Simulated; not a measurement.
# CH4BIO2: results and run times by method

CH4BIO2 (SMILES OB(O)CI) has 9 atoms, and is taken here as neutral and with spin multiplicity 1. A run at the CCSD(T)/def2-TZVPP level (230 basis functions) took 2.8 min, on 4 threads of a virtual AMD Turin. Every run below took under five minutes.

Neighbour distances include: C–I 2.15 Å, B–O 1.36 Å, B–C 1.57 Å, O–H 0.96 Å. Single points, run with an electronic-structure code. Settings: core potential. Hardware for each run: 4 threads of a virtual AMD Turin.

| Method | Basis | Energy (hartree) | Correlation energy (hartree) | HOMO–LUMO gap (eV) | Dipole (D) | Wall time | Notes |
| --- | --- | --- | --- | --- | --- | --- | --- |
| LDA | def2-TZVPP (230 functions) | −511.59034 | – | 3.97 | – | 1.4 s |  |
| BLYP-D4 | def2-TZVPP (230 functions) | −513.63399 | – | 3.97 | – | 1.7 s |  |
| B97M-V | def2-TZVPP (230 functions) | −513.68267 | – | 4.60 | – | 4.6 s |  |
| r²SCAN-D4 | def2-TZVPP (230 functions) | −513.73548 | – | 4.52 | 3.29 | 2.7 s | also forces |
| BHLYP-D4 | def2-TZVPP (230 functions) | −513.58303 | – | 8.00 | – | 2.9 s |  |
| HSE06-D4 | def2-TZVPP (230 functions) | −513.49461 | – | 5.31 | – | 2.4 s |  |
| PBE0-D4 | def2-TZVPP (230 functions) | −513.50720 | – | 6.08 | – | 2.2 s |  |
| PBE-QIDH | def2-TZVPP (230 functions) | −513.32142 | – | – | – | 7.0 s | 8 frozen orbitals |
| MP2 | def2-QZVPP (430 functions) | −512.96682 | −1.47170 | – | – | 21 s | 8 frozen orbitals |
| RPA@PBE | def2-TZVPP (230 functions) | −513.21476 | −1.78343 | – | – | 8.0 s | 8 frozen orbitals |
| CCSD(T) | def2-TZVPP (230 functions) | −512.75600 | −1.27225 | – | – | 2.8 min | 8 frozen orbitals |

On like hardware and at like settings, PBE-QIDH/def2-TZVPP took about 5.0 times as long as LDA/def2-TZVPP, RPA@PBE/def2-TZVPP about 5.7 times and CCSD(T)/def2-TZVPP about 120 times. No ratio to LDA/def2-TZVPP is drawn for r²SCAN-D4/def2-TZVPP or MP2/def2-QZVPP, since the runs differ in settings.

Each time is the wall time of a single run on a shared host, where other jobs can slow it. The program was a development build of December 2026, and later builds may differ in speed. Unless noted, its times include a search for a lower state from other starts. The results hold for the settings shown, and need not be converged.
